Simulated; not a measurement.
# C3H7FO: results and run times by method

C3H7FO (SMILES [OH2+]C[CH]CF) has 12 atoms, and is taken here with a charge of +1 and with spin multiplicity 2. A run at the CCSD(T)/def2-SVP level (105 basis functions) took 59 s, on 2 threads of an Intel Xeon at 2.5 GHz (Skylake/Cascade Lake). Every run below took under five minutes.

Neighbour distances include: C–F 1.42 Å, C–O 1.55 Å, C–C 1.46 to 1.48 Å, O–H 0.98 to 1.00 Å. Single points, run with an electronic-structure code. Settings: unrestricted. Hardware for each run: 2 threads of an Intel Xeon at 2.5 GHz (Skylake/Cascade Lake).

| Method | Basis | Energy (hartree) | Correlation energy (hartree) | Wall time | Notes |
| --- | --- | --- | --- | --- | --- |
| PBE0 | def2-TZVPD (254 functions) | −293.04244 | – | 24 s | also forces |
| MP2 | def2-TZVPP (253 functions) | −292.74833 | −0.96722 | 18 s | 5 frozen orbitals |
| CCSD(T) | def2-SVP (105 functions) | −292.26664 | −0.83293 | 59 s | 5 frozen orbitals |

No ratio to PBE0/def2-TZVPD is drawn for MP2/def2-TZVPP or CCSD(T)/def2-SVP, since the runs differ in settings.

Another geometry was used too. Neighbour distances include: C–F 1.39 Å, C–O 1.53 Å, C–C 1.46 to 1.47 Å, O–H 0.98 to 0.99 Å. Single point, run with an electronic-structure code. Settings: def2-SVP (105 functions); unrestricted; no search from other starts. r²SCAN-D4 took 4.8 s on 2 threads of an Intel Xeon at 2.5 GHz (Skylake/Cascade Lake). Result: energy −292.86556 hartree.

The CCSD(T)/def2-SVP run was launched with `dft run input.yaml --threads 2 --pin off --max-ram 4350MiB --events-out events.jsonl --progress --plain --runs-dir runs`.

Each time is the wall time of a single run on a host shared with other jobs, which makes it rough. The times of the program are those of a development build of December 2026. Unless noted, its times include a search for a lower state from other starts. Results belong to these settings; their convergence is not shown here.
